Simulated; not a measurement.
Timings for InSiNH4TeF2: PBE, CCSD(T) and more

InSiNH4TeF2 has 10 atoms, and is taken here with a charge of +1 and with spin multiplicity 2. A run at the CCSD(T)/def2-TZVPP level (291 basis functions) needed 58 s, on one NVIDIA H100 GPU and 2 threads of an AMD EPYC 7R13 (Zen 3). Every run below took under a minute.

Neighbour distances include: In–Te 2.83 Å, Si–Te 2.41 Å, In–N 2.39 Å, Si–F 1.59 Å. Single points, run with an electronic-structure code. Settings: unrestricted; core potential. Hardware for each run: one NVIDIA H100 GPU and 2 threads of an AMD EPYC 7R13 (Zen 3).

Method     Basis                       Energy (hartree)  Correlation energy (hartree)  Wall time  Notes
PBE-D4     def2-TZVPP (291 functions)  −1004.15123       –                             5.5 s
r²SCAN-D4  def2-TZVPP (291 functions)  −1004.60066       –                             6.0 s
B3LYP-D4   def2-TZVPP (291 functions)  −1004.74225       –                             4.0 s
PBE0-D4    def2-TZVPP (291 functions)  −1004.19665       –                             4.8 s
ωB97M-V    def2-TZVPP (291 functions)  −1004.38665       –                             9.0 s
B2PLYP     def2-TZVPP (291 functions)  −1003.89340       –                             7.0 s      16 frozen orbitals
MP2        def2-QZVPP (525 functions)  −1002.88544       −1.96952                      6.5 s      16 frozen orbitals
CCSD(T)    def2-TZVPP (291 functions)  −1002.47765       −1.58667                      58 s       16 frozen orbitals

No ratio to PBE-D4/def2-TZVPP is drawn for the higher levels, because of different settings or searches for a lower state.

The CCSD(T)/def2-TZVPP run was launched with:
    dft run in.yaml --threads 2 --pin off --events-out ev --progress --plain --max-ram 20480MiB --backend cuda --devices 0, --max-vram 18GiB

Times are wall-clock times, each measured once on a shared host, where other jobs can slow it. Other jobs may have used the GPU too. The program was a development build of December 2026, and later builds may differ in speed. Unless noted, its times include a search for a lower state from other starts. The results hold for the settings shown, and need not be converged.
